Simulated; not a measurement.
# The cost of calculations on Pd2Ge

The system is a crystal of composition Pd2Ge. A relaxation of cell and atoms at the r²SCAN level (9 atoms, 6×6×10 k mesh) took 48 s, on 4 threads of an AMD EPYC 9R45 (Zen 5). Every run below took under five minutes.

Starting cell: 9 atoms, space group P-62m, edges of 6.724, 6.724 and 3.552 Å, angles of 90°, 90° and 120°, 15.46 Å³ per atom. Relaxations of cell and atoms, run with an electronic-structure code. Settings: a 6×6×10 k mesh; no spin polarisation.
- PBE (plane waves to 420 eV with PAW): 3.8 min on 1 thread of an Arm Neoverse V1; relaxed volume 15.42 Å³/atom, no gap
- r²SCAN (plane waves to 500 eV with PAW): 48 s on 4 threads of an AMD EPYC 9R45 (Zen 5); relaxed volume 15.04 Å³/atom, no gap

No ratio is drawn from the two times, since the runs differ in hardware and settings.

The r²SCAN run was launched with `dft run input.yaml --threads 4 --pin off --max-ram 8192MiB --backend cpu --events-out ev --progress --plain --runs-dir out`.

Times are wall-clock times, each measured once on a host shared with other jobs, which makes it rough. The times of the program are those of a development build of December 2026. Results belong to these settings; their convergence is not shown here.
